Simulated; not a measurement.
# How long does r²SCAN take for Zn5Se5?

Zn5Se5 has 10 atoms, and is taken here as neutral and with spin multiplicity 3, which need not be its ground state. A run at the r²SCAN-D4/def2-SVP level (315 basis functions) needed 71 s, on 4 threads of an Arm Neoverse V2, building on an earlier run. Every run below took under five minutes.

Neighbour distances: Zn–Se 2.28 to 2.29 Å, Zn–Zn 2.92 Å. Single points, run with an electronic-structure code. Settings: def2-SVP (315 functions); unrestricted; no search from other starts. Each run used 4 threads of an Arm Neoverse V2.

| Method | Energy (hartree) | Wall time | Notes |
| --- | --- | --- | --- |
| PBE-D4 | −20899.18247 | 30 s |  |
| r²SCAN-D4 | −20902.25128 | 71 s | started from an earlier run |

No ratio is drawn from the two times, since the runs differ in settings.

The r²SCAN-D4 run was launched with `dft run in.yaml --threads 4 --pin off --events-out ev --progress --plain --max-ram 6963MiB`.

Each time is the wall time of a single run on a host shared with other jobs, which makes it rough. The program was a development build of December 2026, and later builds may differ in speed. Results belong to these settings; their convergence is not shown here.
